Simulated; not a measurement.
The cost of calculations on C5H6Cl3NZr

C5H6Cl3NZr has 16 atoms, and is taken here as neutral and with spin multiplicity 3, which need not be its ground state. A run at the PBE0-D4/def2-TZVP level (373 basis functions) needed 21 s, on one NVIDIA H100 GPU and 2 threads of an AMD EPYC 7R13 (Zen 3).

Neighbour distances include: Zr–Cl 2.37 to 2.38 Å, Zr–C 2.48 to 2.54 Å, C–N 1.38 Å, C–C 1.42 to 1.43 Å. Single points, computed with an electronic-structure code. Settings: def2-TZVP (373 functions); unrestricted; no search from other starts; core potential. Each run used one NVIDIA H100 GPU and 2 threads of an AMD EPYC 7R13 (Zen 3).

Method     Energy (hartree)  Wall time  Notes
PBE-D4     −1676.01053       8.0 s      started from an earlier run
r²SCAN-D4  −1676.65986       8.5 s      started from an earlier run
PBE0-D4    −1676.11063       21 s

No ratio to PBE-D4 is drawn for r²SCAN-D4 or PBE0-D4, because of different settings or a start from an earlier run.

The PBE0-D4 run was launched with:
    dft run in.yaml --threads 2 --pin off --events-out ev --progress --plain --max-ram 22528MiB --backend cuda --devices 0, --max-vram 18GiB

Times are wall-clock times, each measured once on a shared host, where other jobs can slow it. Other jobs may have used the GPU too. The program was a development build of December 2026, and later builds may differ in speed. Results belong to these settings; their convergence is not shown here.
